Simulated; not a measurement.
# How long does r²SCAN take for C6H6FNS?

C6H6FNS (SMILES CC(=S)C(F)C=CC#N) has 15 atoms, and is taken here as neutral and with spin multiplicity 1. A run at the r²SCAN-D4/def2-SVP level (160 basis functions) took 11 s, on 2 threads of an AMD EPYC (Zen 3). Every run below took under a minute.

Neighbour distances include: C–S 1.62 Å, C–F 1.37 Å, C–N 1.15 Å, C–C 1.33 to 1.52 Å. Single points, run with an electronic-structure code. Hardware for each run: 2 threads of an AMD EPYC (Zen 3).
- r²SCAN-D4 (def2-SVP, 160 functions; no search from other starts): 11 s; energy −784.32077 hartree, HOMO–LUMO gap 2.46 eV
- HF (STO-3G, 55 functions): 2.0 s; energy −772.76853 hartree

No ratio is drawn from the two times, since the runs differ in settings.

The r²SCAN-D4/def2-SVP run was launched with `dft run input.yaml --threads 2 --pin off --max-ram 5220MiB --events-out events.jsonl --progress --plain --runs-dir runs`.

Each time is the wall time of a single run on a shared host, where other jobs can slow it. The program was a development build of December 2026, and later builds may differ in speed. Unless noted, its times include a search for a lower state from other starts. The results hold for the settings shown, and need not be converged.
